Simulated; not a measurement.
# The cost of calculations on CuSi96C95

The system is a supercell of composition CuSi96C95 with a charge of +1 per cell. A run at the HSE06 level (192 atoms, 1×1×1 shifted k mesh) finished in 2.2 min, on one NVIDIA GB300 GPU and 8 threads of an Arm Neoverse V2. Every run below took under five minutes.

Cell: 192 atoms, edges of 12.312, 15.994 and 10.076 Å, angles of 90°, 10.33 Å³ per atom. Single point with forces, populations and analysis of states, computed with an electronic-structure code. Settings: plane waves to 420 eV with PAW; a 1×1×1 shifted k mesh; no spin polarisation; symmetry off. HSE06 took 2.2 min on one NVIDIA GB300 GPU and 8 threads of an Arm Neoverse V2. Result: gap 1.14 eV, largest force 0.257 eV/Å.

Starting cell: 192 atoms, edges of 12.312, 15.994 and 10.076 Å, angles of 90°, 10.33 Å³ per atom. Its atoms' positions may differ from those above. Relaxation of the atoms, computed with an electronic-structure code. Further output: populations. Settings: plane waves to 420 eV with PAW; a 1×1×1 shifted k mesh; no spin polarisation; symmetry off. PBEsol took 31 s on one NVIDIA GB300 GPU and 8 threads of an Arm Neoverse V2. Result: gap 0.56 eV.

The HSE06 run was launched with `dft run in.yaml --threads 8 --pin off --max-ram 118750MiB --runs-dir r --events-out ev --progress --plain --backend cuda --devices 0,`.

Times are wall-clock times, each measured once on a shared host, where other jobs can slow it. Other jobs may have used the GPU too. The program was a development build of December 2026, and later builds may differ in speed. Gaps lie between the cell's highest filled and lowest empty level on the k mesh. Results belong to these settings; their convergence is not shown here.
